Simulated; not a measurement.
Timings for C6H9FSi: HF and r²SCAN

C6H9FSi (SMILES CC(F)C1=CC=C[SiH2]1) has 17 atoms, and is taken here as neutral and with spin multiplicity 1. A run at the r²SCAN-D4/def2-SVP level (161 basis functions) took 1.9 s, on 4 threads of an Arm Neoverse V2. Every run below took under ten seconds.

Neighbour distances include: Si–C 1.89 to 1.90 Å, C–F 1.39 Å, C–C 1.34 to 1.53 Å, Si–H 1.46 Å. Single points, run with an electronic-structure code. Hardware for each run: 4 threads of an Arm Neoverse V2.

Method     Basis                     Energy (hartree)  Wall time  Notes
r²SCAN-D4  def2-SVP (161 functions)  −622.80029        1.9 s      no search from other starts
HF         STO-3G (53 functions)     −613.27334        0.20 s

No cost ratio is given, since the runs differ in settings.

The r²SCAN-D4/def2-SVP run was launched with:
    dft run input.yaml --threads 4 --pin off --max-ram 7830MiB --events-out events.jsonl --progress --plain --runs-dir runs

Times are wall-clock times, each measured once on a host shared with other jobs, which makes it rough. The times of the program are those of a development build of December 2026. Unless noted, its times include a search for a lower state from other starts. Results belong to these settings; their convergence is not shown here.
